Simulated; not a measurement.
# The cost of calculations on CHMg

CHMg has 3 atoms, and is taken here with a charge of +1 and with spin multiplicity 3, which need not be its ground state. A run at the CCSD(T)/def2-QZVPP level (150 basis functions) finished in 14 s, on 4 threads of an Arm Neoverse V1. Every run below took under five minutes.

Neighbour distances: Mg–C 2.10 Å, Mg–H 1.70 Å. Single points, run with an electronic-structure code. Settings: def2-QZVPP (150 functions); unrestricted.

| Method | Energy (hartree) | Correlation energy (hartree) | Wall time | Hardware | Notes |
| --- | --- | --- | --- | --- | --- |
| BLYP | −238.25640 | – | 32 s | 1 thread, Arm Neoverse V1 |  |
| PBE | −238.07356 | – | 31 s | 1 thread, Arm Neoverse V1 |  |
| B97M-V | −238.21977 | – | 92 s | 1 thread, Arm Neoverse V1 |  |
| r²SCAN | −238.20605 | – | 61 s | 1 thread, Arm Neoverse V1 |  |
| HF | −237.62092 | – | 7.5 s | 1 thread, Arm Neoverse V1 |  |
| B3LYP | −238.27951 | – | 28 s | 1 thread, Arm Neoverse V1 |  |
| PBE0 | −238.09431 | – | 20 s | 1 thread, Arm Neoverse V1 |  |
| ωB97M-V | −238.22467 | – | 25 s | 1 thread, Arm Neoverse V1 |  |
| B2PLYP | −238.10902 | – | 26 s | 1 thread, Arm Neoverse V1 | 6 frozen orbitals |
| CCSD(T) | −237.75174 | −0.13081 | 14 s | 4 threads, Arm Neoverse V1 | 6 frozen orbitals |

No ratio to PBE is drawn for the higher levels, because of different hardware or searches for a lower state. ⟨S²⟩ of the unrestricted determinant reaches 2.24, against 2.00 for a pure spin state.

The CCSD(T) run was launched with `dft run in.yaml --threads 4 --pin off --events-out ev --progress --plain --max-ram 9574MiB`.

Times are wall-clock times, each measured once on a shared host, where other jobs can slow it. The times of the program are those of a development build of December 2026. Unless noted, its times include a search for a lower state from other starts. The results hold for the settings shown, and need not be converged.
